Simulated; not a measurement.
# The cost of calculations on AlSiSO

AlSiSO has 4 atoms, and is taken here with a charge of +1 and with spin multiplicity 3, which need not be its ground state. A run at the r²SCAN-D4/def2-SVP level (68 basis functions) needed 27 s, on 1 thread of an AMD EPYC (Zen 3). Every run below took under a minute.

Neighbour distances: Al–S 2.19 Å, Si–O 1.57 Å, Al–O 1.75 Å. Single points, run with an electronic-structure code. Settings: unrestricted. Hardware for each run: 1 thread of an AMD EPYC (Zen 3).
- r²SCAN-D4 (def2-SVP, 68 functions; no search from other starts): 27 s; energy −1004.60583 hartree
- HF (STO-3G, 32 functions): 7.2 s; energy −991.50504 hartree

No ratio is drawn from the two times, since the runs differ in settings.

The r²SCAN-D4/def2-SVP run was launched with `dft run input.yaml --threads 1 --pin off --max-ram 2610MiB --events-out events.jsonl --progress --plain --runs-dir runs`.

Each time is the wall time of a single run on a host shared with other jobs, which makes it rough. The times of the program are those of a development build of December 2026. Unless noted, its times include a search for a lower state from other starts. Results belong to these settings; their convergence is not shown here.
